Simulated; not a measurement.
# The cost of calculations on GaSiH5SO

GaSiH5SO has 9 atoms, and is taken here with a charge of −1 and with spin multiplicity 2. A run at the PBE-QIDH/def2-TZVPP level (233 basis functions) took 54 s, on 4 threads of an Arm Neoverse V1. Every run below took under a minute.

Neighbour distances include: Ga–S 2.19 Å, Ga–O 1.79 Å, Si–S 2.15 Å, Ga–H 1.55 Å. Single points with forces, computed with an electronic-structure code. Settings: unrestricted. Each run used 4 threads of an Arm Neoverse V1.
- SVWN5 (x2c-TZVPPall, 233 functions): 8.0 s; energy −2705.41444 hartree
- PBE-QIDH (def2-TZVPP, 233 functions; 20 frozen orbitals): 54 s; energy −2689.77103 hartree

No cost ratio is given, since the runs differ in settings.

The PBE-QIDH/def2-TZVPP run was launched with `dft run in.yaml --threads 4 --pin off --events-out ev --progress --plain --max-ram 10444MiB`.

Times are wall-clock times, each measured once on a host shared with other jobs, which makes it rough. The program was a development build of December 2026, and later builds may differ in speed. Unless noted, its times include a search for a lower state from other starts. Results belong to these settings; their convergence is not shown here.
